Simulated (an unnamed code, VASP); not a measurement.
# How long does r²SCAN take for HgSeBr?

The system is a crystal of composition HgSeBr. A relaxation of cell and atoms at the r²SCAN level (6 atoms, 5×6×3 k mesh) needed 14 min in the unnamed code, on 2 threads of an Arm Neoverse V2, building on an earlier run.

Starting cell: 6 atoms, space group P2_1/m, edges of 6.415, 4.397 and 8.978 Å, angles of 90°, 91.3° and 90°, 42.19 Å³ per atom. Relaxation of cell and atoms, computed with the unnamed code. Further output: DOS, Bader charges, populations and fields on a grid. Settings: plane waves to 500 eV with PAW; a 5×6×3 k mesh; no spin polarisation; started from an earlier run. r²SCAN took 14 min on 2 threads of an Arm Neoverse V2. Result: relaxed volume 35.82 Å³/atom, no gap.

Another cell: 6 atoms, space group P2_1/m, edges of 6.390, 4.380 and 8.944 Å, angles of 90°, 91.3° and 90°, 41.70 Å³ per atom. Single point with forces and stress, run with VASP 6.6.1. Settings: plane waves to 500 eV with PAW (Br, Hg, Se); a 6×8×4 k mesh; no spin polarisation; PBE with 1 MPI rank on an Intel Xeon. Result: no gap, pressure 0.5 GPa, largest force 1.020 eV/Å.

The forces show that the atoms are well away from equilibrium.

The r²SCAN run was launched with `dft run input.yaml --threads 2 --pin off --max-ram 3584MiB --backend cpu --events-out ev --progress --plain --runs-dir out`.

Each time is the wall time of a single run on a host shared with other jobs, which makes it rough. The unnamed code was a development build of December 2026, and later builds may differ in speed. Results belong to these settings; their convergence is not shown here.
